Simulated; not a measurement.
# The cost of calculations on GaAlSnH2F2

GaAlSnH2F2 (SMILES [F][Al]([F])[SnH-][GaH+]) has 7 atoms, and is taken here as neutral and with spin multiplicity 1. A run at the r²SCAN-D4/def2-SVP level (114 basis functions) needed 1.5 s, on 2 threads of an Intel Xeon 6975P-C (Granite Rapids). Every run below took under ten seconds.

Neighbour distances include: Ga–Sn 2.65 Å, Al–Sn 2.63 Å, Al–F 1.65 to 1.75 Å, Sn–H 1.78 Å. Single points, computed with an electronic-structure code. Each run used 2 threads of an Intel Xeon 6975P-C (Granite Rapids).
- r²SCAN-D4 (def2-SVP, 114 functions; no search from other starts; core potential): 1.5 s; energy −2582.10695 hartree, HOMO–LUMO gap 3.08 eV
- HF (STO-3G, 66 functions): 2.9 s; energy −8300.46180 hartree

No cost ratio is given, since the runs differ in settings.

The r²SCAN-D4/def2-SVP run was launched with `dft run input.yaml --threads 2 --pin off --max-ram 4350MiB --events-out events.jsonl --progress --plain --runs-dir runs`.

Each time is the wall time of a single run on a shared host, where other jobs can slow it. The times of the program are those of a development build of December 2026. Unless noted, its times include a search for a lower state from other starts. The results hold for the settings shown, and need not be converged.
